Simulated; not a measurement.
# CH6BNSi: results and run times by method

CH6BNSi has 10 atoms, and is taken here as neutral and with spin multiplicity 1. A run at the CCSD(T)/def2-TZVPP level (219 basis functions) needed 90 s, on 2 threads of an Arm Neoverse V1. Every run below took under five minutes.

Neighbour distances include: Si–N 2.02 Å, Si–C 1.92 Å, B–Si 2.25 Å, C–N 1.44 Å. Single points, computed with an electronic-structure code. Each one ran with 2 threads of an Arm Neoverse V1.

| Method | Basis | Energy (hartree) | Correlation energy (hartree) | HOMO–LUMO gap (eV) | Dipole (D) | Wall time | Notes |
| --- | --- | --- | --- | --- | --- | --- | --- |
| LDA | def2-TZVPP (219 functions) | −408.55536 | – | 3.52 | – | 1.7 s |  |
| revPBE-D4 | def2-TZVPP (219 functions) | −410.76418 | – | 3.60 | – | 2.9 s |  |
| B97M-V | def2-TZVPP (219 functions) | −410.76118 | – | 3.94 | – | 14 s |  |
| r²SCAN-D4 | def2-TZVPP (219 functions) | −410.73335 | – | 3.89 | 2.57 | 7.0 s | also forces |
| HF | aug-cc-pVTZ (326 functions) | −409.43238 | – | – | – | 27 s | unrestricted |
| HSE06-D4 | def2-TZVPP (219 functions) | −410.55282 | – | 4.61 | – | 4.0 s |  |
| PBE0-D4 | def2-TZVPP (219 functions) | −410.56702 | – | 5.37 | – | 3.7 s |  |
| r²SCANh-D4 | def2-TZVPP (219 functions) | −410.72606 | – | 4.56 | – | 6.5 s |  |
| B2PLYP | def2-TZVPP (219 functions) | −410.59972 | – | – | – | 7.0 s | 8 frozen orbitals |
| MP2 | def2-QZVPP (421 functions) | −410.10440 | −0.65882 | – | – | 35 s | 8 frozen orbitals |
| RPA@PBE | def2-TZVPP (219 functions) | −410.44104 | −1.05476 | – | – | 6.5 s | 8 frozen orbitals |
| CCSD(T) | def2-TZVPP (219 functions) | −410.11785 | −0.68658 | – | – | 90 s | 8 frozen orbitals |

At the same numerical settings on the same kind of machine, B2PLYP/def2-TZVPP took about 4.1 times as long as LDA/def2-TZVPP, RPA@PBE/def2-TZVPP about 3.8 times and CCSD(T)/def2-TZVPP about 52 times. No ratio to LDA/def2-TZVPP is drawn for r²SCAN-D4/def2-TZVPP or MP2/def2-QZVPP, since the runs differ in settings.

The CCSD(T)/def2-TZVPP run was launched with `dft run in.yaml --threads 2 --pin off --events-out ev --progress --plain --max-ram 4352MiB`.

Times are wall-clock times, each measured once on a shared host, where other jobs can slow it. The program was a development build of December 2026, and later builds may differ in speed. Unless noted, its times include a search for a lower state from other starts. The results hold for the settings shown, and need not be converged.
